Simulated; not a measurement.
# What PBE and RPA@PBE cost for Ge5H4

Ge5H4 has 9 atoms, and is taken here with a charge of +1 and with spin multiplicity 2. A run at the RPA@PBE/def2-TZVP level (264 basis functions) needed 19 s, on 4 threads of an Arm Neoverse V1, building on an earlier run.

Neighbour distances: Ge–Ge 2.47 to 2.82 Å, Ge–H 1.52 to 1.66 Å. Single points, run with an electronic-structure code. Settings: unrestricted; no search from other starts. Each run used 4 threads of an Arm Neoverse V1.

| Method | Basis | Energy (hartree) | Correlation energy (hartree) | Wall time | Notes |
| --- | --- | --- | --- | --- | --- |
| PBE-D4 | def2-TZVP (264 functions) | −10385.64160 | – | 11 s | started from an earlier run |
| r²SCAN-D4 | def2-TZVP (264 functions) | −10387.14722 | – | 26 s | started from an earlier run |
| HF | STO-3G (94 functions) | −10260.94553 | – | 2.9 s |  |
| PBE0-D4 | def2-TZVP (264 functions) | −10385.89384 | – | 25 s | started from an earlier run |
| r²SCAN0-D4 | def2-TZVP (264 functions) | −10387.04591 | – | 38 s | started from an earlier run |
| PBE-QIDH | def2-TZVP (264 functions) | −10384.22352 | – | 39 s | 45 frozen orbitals; started from an earlier run |
| MP2 | def2-TZVP (264 functions) | −10380.11577 | −1.21809 | 30 s | 45 frozen orbitals; started from an earlier run |
| RPA@PBE | def2-TZVP (264 functions) | −10380.60421 | −1.83375 | 19 s | 45 frozen orbitals; started from an earlier run |

No ratio to PBE-D4/def2-TZVP is drawn for the higher levels, because of a start from an earlier run.

The RPA@PBE/def2-TZVP run was launched with `dft run in.yaml --threads 4 --pin off --events-out ev --progress --plain --max-ram 4787MiB`.

Times are wall-clock times, each measured once on a host shared with other jobs, which makes it rough. The program was a development build of December 2026, and later builds may differ in speed. The results hold for the settings shown, and need not be converged.
